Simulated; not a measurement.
# BGeSiH7S at 2 levels of theory: results, times and hardware

BGeSiH7S (SMILES [BH2][GeH]([SiH3])[SH]) has 11 atoms, and is taken here as neutral and with spin multiplicity 1. A run at the r²SCAN-D4/def2-SVP level (117 basis functions) finished in 5.1 s, on 2 threads of an AMD EPYC (Zen 3).

Neighbour distances include: Ge–S 2.27 Å, Ge–Si 2.36 Å, B–Ge 2.01 Å, Ge–H 1.54 Å. Single points, computed with an electronic-structure code. Hardware for each run: 2 threads of an AMD EPYC (Zen 3).

| Method | Basis | Energy (hartree) | HOMO–LUMO gap (eV) | Wall time | Notes |
| --- | --- | --- | --- | --- | --- |
| r²SCAN-D4 | def2-SVP (117 functions) | −2793.15127 | 3.07 | 5.1 s | no search from other starts |
| HF | STO-3G (48 functions) | −2759.00215 | – | 0.71 s |  |

No ratio is drawn from the two times, since the runs differ in settings.

The r²SCAN-D4/def2-SVP run was launched with `dft run input.yaml --threads 2 --pin off --max-ram 5220MiB --events-out events.jsonl --progress --plain --runs-dir runs`.

Times are wall-clock times, each measured once on a host shared with other jobs, which makes it rough. The program was a development build of December 2026, and later builds may differ in speed. Unless noted, its times include a search for a lower state from other starts. The results hold for the settings shown, and need not be converged.
